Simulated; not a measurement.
What PBE and HSE06 cost for Cd4Te3O

The system is a crystal of composition Cd4Te3O. A run at the HSE06 level (8 atoms, 6×6×2 k mesh) took 6.4 min, on 4 threads of an Arm Neoverse V2.

Cell: 8 atoms, space group P3m1, edges of 4.423, 4.423 and 14.224 Å, angles of 90°, 90° and 120°, 30.12 Å³ per atom. Single points with forces, stress and bands on a path, computed with an electronic-structure code. Settings: a 6×6×2 k mesh; no spin polarisation. Each run used 4 threads of an Arm Neoverse V2.

Method  Basis        Gap (eV)  Pressure (GPa)  Largest force (eV/Å)  Wall time  Notes
PBE     PAW, 420 eV  none      1.4             0.171                 27 s
r²SCAN  PAW, 500 eV  none      0.0             0.004                 19 s       also fields on a grid
HSE06   PAW, 420 eV  0.36      0.1             0.143                 6.4 min    also fields on a grid

No ratio to PBE is drawn for r²SCAN or HSE06, since the runs differ in settings. HSE06 gives a gap of 0.36 eV where PBE gives none.

Starting cell: 8 atoms, space group P3m1, edges of 4.475, 4.475 and 14.347 Å, angles of 90°, 90° and 120°, 31.11 Å³ per atom. Relaxation of cell and atoms, computed with an electronic-structure code. Settings: plane waves to 500 eV with PAW; a 6×6×2 k mesh; no spin polarisation. r²SCAN took 65 s on 4 threads of an Arm Neoverse V2. Result: relaxed volume 30.12 Å³/atom, no gap.

The HSE06 run was launched with:
    dft run input.yaml --threads 4 --pin off --max-ram 5529MiB --backend cpu --events-out ev --progress --plain --runs-dir out

Each time is the wall time of a single run on a host shared with other jobs, which makes it rough. The times of the program are those of a development build of December 2026. Gaps are read on the k mesh, which can miss the band edges. The results hold for the settings shown, and need not be converged.
